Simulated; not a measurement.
# The cost of calculations on BGeHCl

BGeHCl has 4 atoms, and is taken here as neutral and with spin multiplicity 4, which need not be its ground state. A run at the CCSDT(Q)/cc-pVDZ level (64 basis functions) needed 2.6 min, on 1 thread of an Intel Xeon at 2.5 GHz. Every run below took under five minutes.

Neighbour distances: Ge–Cl 2.15 Å, B–Ge 1.91 Å, Ge–H 1.53 Å. Single points, computed with an electronic-structure code. Settings: cc-pVDZ (64 functions); unrestricted. Each run used 1 thread of an Intel Xeon at 2.5 GHz.

| Method | Energy (hartree) | Correlation energy (hartree) | Wall time | Notes |
| --- | --- | --- | --- | --- |
| PBE | −2561.93435 | – | 4.6 s |  |
| B97M-V | −2561.98467 | – | 14 s |  |
| r²SCAN | −2562.43033 | – | 8.5 s |  |
| HF | −2560.00102 | – | 4.9 s |  |
| B3LYP | −2562.53575 | – | 7.0 s |  |
| PBE0 | −2562.03304 | – | 6.5 s |  |
| ωB97M-V | −2562.32032 | – | 20 s |  |
| B2PLYP | −2561.87796 | – | 7.5 s | 20 frozen orbitals |
| MP2 | −2560.26757 | −0.26654 | 9.0 s | 15 frozen orbitals |
| RPA@PBE | −2560.42112 | −0.45830 | 6.0 s | 20 frozen orbitals |
| CCSD(T) | −2560.29182 | −0.29079 | 15 s | 20 frozen orbitals |
| CCSDT(Q) | −2560.29395 | −0.29292 | 2.6 min | 20 frozen orbitals |

No ratio to PBE is drawn for the higher levels, because of different settings or searches for a lower state. CCSDT(Q) lies 2.13 millihartree below CCSD(T).

The CCSDT(Q) run was launched with `dft run in.yaml --threads 1 --pin off --events-out ev --progress --plain --max-ram 2393MiB`.

Each time is the wall time of a single run on a shared host, where other jobs can slow it. The times of the program are those of a development build of December 2026. Unless noted, its times include a search for a lower state from other starts. The results hold for the settings shown, and need not be converged.
